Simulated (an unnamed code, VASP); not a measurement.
# How long does r²SCAN take for Ga4Sb3N?

The system is a crystal of composition Ga4Sb3N. A run at the r²SCAN level (8 atoms, 6×6×2 k mesh) took 15 s in the unnamed code, on 4 threads of an Arm Neoverse V2.

Cell: 8 atoms, space group P-4m2, edges of 4.058, 4.058 and 11.447 Å, angles of 90°, 23.56 Å³ per atom. Single points with forces, stress and bands on a path, computed with the unnamed code. Settings: a 6×6×2 k mesh; no spin polarisation. Each run used 4 threads of an Arm Neoverse V2.
- PBE (plane waves to 420 eV with PAW): 22 s; no gap, pressure 2.4 GPa, largest force 0.094 eV/Å
- r²SCAN (plane waves to 500 eV with PAW; also fields on a grid): 15 s; no gap, pressure 0.0 GPa, largest force 0.000 eV/Å

No cost ratio is given, since the runs differ in settings.

Starting cell: 8 atoms, space group P-4m2, edges of 4.108, 4.108 and 11.605 Å, angles of 90°, 24.48 Å³ per atom. Relaxation of cell and atoms, run with VASP 6.6.1. Settings: plane waves to 660 eV with PAW (Ga_d, N, Sb); a 6×6×2 k mesh; no spin polarisation; r²SCAN with 1 MPI rank on an AMD EPYC (Zen 5). Result: relaxed volume 23.60 Å³/atom, no gap.

The r²SCAN (unnamed code) run was launched with `dft run input.yaml --threads 4 --pin off --max-ram 6451MiB --backend cpu --events-out ev --progress --plain --runs-dir out`.

Each time is the wall time of a single run on a host shared with other jobs, which makes it rough. The unnamed code was a development build of December 2026, and later builds may differ in speed. Results belong to these settings; their convergence is not shown here.
